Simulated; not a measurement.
# What PBEsol and r²SCAN cost for GdSnGe

The system is a periodic cell of composition GdSnGe. A run at the r²SCAN level (24 atoms, 3×3×3 k mesh) took 2.9 min, on 8 threads of an Arm Neoverse V1. Every run below took under five minutes.

Cell: 24 atoms, space group Cmcm, edges of 8.539, 9.128 and 9.311 Å, angles of 60.6°, 76.7° and 62.1°, 23.29 Å³ per atom. Single point with forces, stress, populations and fields on a grid, run with an electronic-structure code. Settings: plane waves to 420 eV with PAW; a 3×3×3 k mesh; spin-polarised. PBEsol took 30 s on 8 threads of an Intel Xeon 6975P-C (Granite Rapids). Result: no gap, pressure −0.1 GPa, largest force 0.028 eV/Å, net moment 55.92 μB.

Another cell: 24 atoms, space group Cmcm, edges of 8.555, 8.719 and 9.147 Å, angles of 83.4°, 62.1° and 75.8°, 24.36 Å³ per atom. Single point with forces, stress and populations, computed with an electronic-structure code. Settings: plane waves to 500 eV with PAW; a 3×3×3 k mesh; spin-polarised. r²SCAN took 2.9 min on 8 threads of an Arm Neoverse V1. Result: no gap, pressure 0.0 GPa, largest force 0.055 eV/Å, net moment 56.75 μB.

The r²SCAN run was launched with `dft run input.yaml --threads 8 --pin off --max-ram 14336MiB --backend cpu --events-out ev --progress --plain --runs-dir out`.

Each time is the wall time of a single run on a host shared with other jobs, which makes it rough. The program was a development build of December 2026, and later builds may differ in speed. Some runs may not have reached the lowest state. The results hold for the settings shown, and need not be converged.
